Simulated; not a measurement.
BSiH3 at 11 levels of theory: results, times and hardware

BSiH3 has 5 atoms, and is taken here as neutral and with spin multiplicity 3, which need not be its ground state. A run at the CCSDT(Q)/cc-pVTZ level (106 basis functions) needed 59 s, on one NVIDIA H100 GPU and 2 threads of an AMD EPYC 7R13 (Zen 3). Every run below took under five minutes.

Neighbour distances: B–Si 2.13 Å, Si–H 1.49 Å. Single points, run with an electronic-structure code. Settings: cc-pVTZ (106 functions); unrestricted.

Method    Energy (hartree)  Correlation energy (hartree)  Dipole (D)  Wall time  Hardware                                            Notes
PBE       −315.76658        –                             –           16 s       1 × NVIDIA H100 + 2 threads, AMD EPYC 7R13 (Zen 3)
B97M-V    −315.90582        –                             –           26 s       1 × NVIDIA H100 + 2 threads, AMD EPYC 7R13 (Zen 3)
r²SCAN    −315.92786        –                             0.48        36 s       1 × NVIDIA H100 + 2 threads, AMD EPYC 7R13 (Zen 3)  also forces
HF        −315.23409        –                             –           5.5 s      1 thread, AMD EPYC 7R13 (Zen 3)
B3LYP     −315.99697        –                             –           14 s       1 × NVIDIA H100 + 2 threads, AMD EPYC 7R13 (Zen 3)
PBE0      −315.80680        –                             0.53        15 s       1 × NVIDIA H100 + 2 threads, AMD EPYC 7R13 (Zen 3)  also forces
ωB97M-V   −315.91852        –                             0.61        39 s       1 × NVIDIA H100 + 2 threads, AMD EPYC 7R13 (Zen 3)  also forces
B2PLYP    −315.81584        –                             –           14 s       1 × NVIDIA H100 + 2 threads, AMD EPYC 7R13 (Zen 3)  6 frozen orbitals
RPA@PBE   −315.60151        −0.39265                      –           19 s       1 × NVIDIA H100 + 2 threads, AMD EPYC 7R13 (Zen 3)  6 frozen orbitals
CCSD(T)   −315.45012        −0.21603                      –           29 s       1 × NVIDIA H100 + 2 threads, AMD EPYC 7R13 (Zen 3)  6 frozen orbitals; also forces
CCSDT(Q)  −315.45182        −0.21772                      –           59 s       1 × NVIDIA H100 + 2 threads, AMD EPYC 7R13 (Zen 3)  6 frozen orbitals

No ratio to PBE is drawn for the higher levels, because of different settings or searches for a lower state. CCSDT(Q) lies 1.70 millihartree below CCSD(T).

The CCSDT(Q) run was launched with:
    dft run in.yaml --threads 2 --pin off --events-out ev --progress --plain --max-ram 24576MiB --backend cuda --devices 0, --max-vram 18GiB

Times are wall-clock times, each measured once on a shared host, where other jobs can slow it. Other jobs may have used the GPU too. The times of the program are those of a development build of December 2026. Unless noted, its times include a search for a lower state from other starts. Results belong to these settings; their convergence is not shown here.
